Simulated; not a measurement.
How long does RPA@PBE take for TiAl3?

TiAl3 has 4 atoms, and is taken here as neutral and with spin multiplicity 4, which need not be its ground state. A run at the RPA@PBE/def2-TZVP level (156 basis functions) finished in 4.3 s, on 4 threads of an Intel Xeon Platinum 8259CL (Cascade Lake), building on an earlier run. Every run below took under a minute.

Neighbour distances: Ti–Al 2.56 to 2.71 Å, Al–Al 2.63 to 2.67 Å. Single points, computed with an electronic-structure code. Settings: unrestricted; no search from other starts. Each one ran with 4 threads of an Intel Xeon Platinum 8259CL (Cascade Lake).

Method     Basis                      Energy (hartree)  Correlation energy (hartree)  Wall time  Notes
BLYP-D4    def2-TZVP (156 functions)  −1576.73191       –                             6.5 s      started from an earlier run
PBE-D4     def2-TZVP (156 functions)  −1576.07496       –                             5.5 s      started from an earlier run
B97M-V     def2-TZVP (156 functions)  −1576.28583       –                             25 s       started from an earlier run
r²SCAN-D4  def2-TZVP (156 functions)  −1576.56508       –                             13 s       started from an earlier run
HF         STO-3G (45 functions)      −1556.47455       –                             0.50 s
B3LYP-D4   def2-TZVP (156 functions)  −1576.74309       –                             13 s       started from an earlier run
BHLYP-D4   def2-TZVP (156 functions)  −1576.62444       –                             23 s       started from an earlier run
PBE0-D4    def2-TZVP (156 functions)  −1576.13417       –                             12 s       started from an earlier run
PBE-QIDH   def2-TZVP (156 functions)  −1575.69955       –                             25 s       20 frozen orbitals; started from an earlier run
MP2        def2-TZVP (156 functions)  −1574.55150       −0.45822                      9.0 s      20 frozen orbitals; started from an earlier run
RPA@PBE    def2-TZVP (156 functions)  −1574.90050       −0.95519                      4.3 s      20 frozen orbitals; started from an earlier run

No ratio to PBE-D4/def2-TZVP is drawn for the higher levels, because of a start from an earlier run. ⟨S²⟩ of the unrestricted determinant reaches 4.90, against 3.75 for a pure spin state.

The RPA@PBE/def2-TZVP run was launched with:
    dft run in.yaml --threads 4 --pin off --events-out ev --progress --plain --max-ram 3916MiB

Each time is the wall time of a single run on a host shared with other jobs, which makes it rough. The program was a development build of December 2026, and later builds may differ in speed. The results hold for the settings shown, and need not be converged.
